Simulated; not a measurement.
# Timings for C3H8FO: r²SCAN, CCSD(T) and more

C3H8FO (SMILES CC([OH2+])CF) has 13 atoms, and is taken here with a charge of +1 and with spin multiplicity 1. A run at the CCSD(T)/def2-SVP level (110 basis functions) took 13 s, on 2 threads of an Arm Neoverse V1. Every run below took under a minute.

Neighbour distances include: C–F 1.41 Å, C–O 1.59 Å, C–C 1.51 to 1.53 Å, O–H 0.99 to 1.01 Å. Single points, run with an electronic-structure code. Each run used 2 threads of an Arm Neoverse V1.

| Method | Basis | Energy (hartree) | Correlation energy (hartree) | HOMO–LUMO gap (eV) | Wall time | Notes |
| --- | --- | --- | --- | --- | --- | --- |
| PBE0 | def2-SVPD (170 functions) | −293.38253 | – | 9.65 | 4.8 s | also forces |
| MP2 | def2-TZVPP (267 functions) | −293.41180 | −1.00791 | – | 6.3 s | 5 frozen orbitals |
| CCSD(T) | def2-SVP (110 functions) | −292.92669 | −0.87100 | – | 13 s | 5 frozen orbitals |

No ratio to PBE0/def2-SVPD is drawn for MP2/def2-TZVPP or CCSD(T)/def2-SVP, since the runs differ in settings.

Another geometry was used too. Neighbour distances include: C–F 1.38 Å, C–O 1.50 Å, C–C 1.51 to 1.52 Å, O–H 0.98 to 0.99 Å. Single point, computed with an electronic-structure code. Settings: def2-SVP (110 functions); no search from other starts. r²SCAN-D4 took 1.9 s on 2 threads of an Arm Neoverse V1. Result: energy −293.52196 hartree.

The CCSD(T)/def2-SVP run was launched with `dft run input.yaml --threads 2 --pin off --max-ram 4350MiB --events-out events.jsonl --progress --plain --runs-dir runs`.

Times are wall-clock times, each measured once on a host shared with other jobs, which makes it rough. The times of the program are those of a development build of December 2026. Unless noted, its times include a search for a lower state from other starts. The results hold for the settings shown, and need not be converged.
